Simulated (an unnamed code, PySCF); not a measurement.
# The cost of calculations on C5H9NOSi

C5H9NOSi (SMILES Cc1ccoc1N[SiH3]) has 17 atoms, and is taken here as neutral and with spin multiplicity 1. A run at the CCSD(T)/def2-SVP level (161 basis functions) needed 88 s in the unnamed code, on 4 threads of an Arm Neoverse N1.

Neighbour distances include: Si–N 1.76 Å, C–O 1.35 to 1.37 Å, C–N 1.38 Å, C–C 1.36 to 1.50 Å. Single points, computed with the unnamed code. Hardware for each run: 4 threads of an Arm Neoverse N1.
- MP2 (def2-TZVPP, 385 functions; 12 frozen orbitals): 26 s; energy −614.32370 hartree, correlation energy −1.37190 hartree
- CCSD(T) (def2-SVP, 161 functions; 12 frozen orbitals): 88 s; energy −613.70217 hartree, correlation energy −1.21858 hartree

No cost ratio is given, since the runs differ in settings.

Another geometry was used too. Neighbour distances include: Si–N 1.73 Å, C–O 1.35 to 1.36 Å, C–N 1.37 Å, C–C 1.35 to 1.49 Å. NMR calculation with field gradients, computed with PySCF 2.14.0 (with in-house routines). Settings: pcSseg-1 (188 functions); density fitting; PBE0. Result: mean C shielding 82.8 ppm, mean H shielding 27.60 ppm, HOMO–LUMO gap 5.78 eV.

Another geometry was used too. Neighbour distances include: Si–N 1.73 Å, C–O 1.35 to 1.36 Å, C–N 1.37 Å, C–C 1.36 to 1.49 Å. Single point, run with the unnamed code. Settings: def2-SVP (161 functions); no search from other starts. r²SCAN-D4 took 3.9 s on 4 threads of an Arm Neoverse N1. Result: energy −614.86952 hartree.

The CCSD(T)/def2-SVP run was launched with `dft run input.yaml --threads 4 --pin off --max-ram 7830MiB --events-out events.jsonl --progress --plain --runs-dir runs`.

Each time is the wall time of a single run on a shared host, where other jobs can slow it. The times of the unnamed code are those of a development build of December 2026. Unless noted, its times include a search for a lower state from other starts. The results hold for the settings shown, and need not be converged.
